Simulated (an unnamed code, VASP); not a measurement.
# Timings for SnBi: PBE0

The system is a crystal of composition SnBi. A run at the PBE0 level (2 atoms, 3×3×3 k mesh) took 9.9 s in the unnamed code, on 2 threads of an Intel Xeon 6975P-C (Granite Rapids).

Cell: 2 atoms, space group Fm-3m, edges of 4.505 Å, angles of 60°, 32.33 Å³ per atom. Single point with forces, stress, DOS, Bader charges, populations and fields on a grid, run with the unnamed code. Settings: plane waves to 420 eV with PAW; a 3×3×3 k mesh; no spin polarisation. PBE0 took 9.9 s on 2 threads of an Intel Xeon 6975P-C (Granite Rapids). Result: no gap, pressure −1.5 GPa.

Another cell: 2 atoms, space group Fm-3m, edges of 4.495 Å, angles of 60°, 32.12 Å³ per atom. Single point with fields on a grid, run with VASP 6.6.1. Settings: plane waves to 550 eV with PAW (Bi_d, Sn_d); a 6×6×6 k mesh; no spin polarisation; r²SCAN. Result: no gap, pressure −1.1 GPa.

The PBE0 run was launched with `dft run input.yaml --threads 2 --pin off --max-ram 5120MiB --backend cpu --events-out ev --progress --plain --runs-dir out`.

Times are wall-clock times, each measured once on a shared host, where other jobs can slow it. The times of the unnamed code are those of a development build of December 2026. The 3×3×3 mesh is coarse, and a denser one would cost more. Results belong to these settings; their convergence is not shown here.
